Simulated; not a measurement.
# The cost of calculations on Si127P

The system is a supercell of composition Si127P. A run at the HSE06 level (128 atoms, 1×1×1 shifted k mesh) took 1.9 min, on one NVIDIA GB300 GPU and 32 threads of an Arm Neoverse V2. Every run below took under five minutes.

Cell: 128 atoms, edges of 15.366 Å, angles of 60°, 20.04 Å³ per atom. Single points with forces, populations and analysis of states, computed with an electronic-structure code. Settings: a 1×1×1 shifted k mesh; spin-polarised; symmetry off. Each one ran with one NVIDIA GB300 GPU and 32 threads of an Arm Neoverse V2.
- r²SCAN (plane waves to 500 eV with PAW): 23 s; gap 0.07 eV, largest force 0.029 eV/Å, net moment 0.95 μB
- HSE06 (plane waves to 420 eV with PAW): 1.9 min; largest force 0.048 eV/Å

No cost ratio is given, since the runs differ in settings. At one k point in this cell, the results of HSE06 may be off.

The HSE06 run was launched with `dft run in.yaml --threads 32 --pin off --max-ram 171000MiB --runs-dir r --events-out ev --progress --plain --backend cuda --devices 0,`.

Each time is the wall time of a single run on a host shared with other jobs, which makes it rough. Other jobs may have used the GPU too. The program was a development build of December 2026, and later builds may differ in speed. With spin, its times can include a search for a lower state. Gaps lie between the cell's highest filled and lowest empty level on the k mesh. The results hold for the settings shown, and need not be converged.
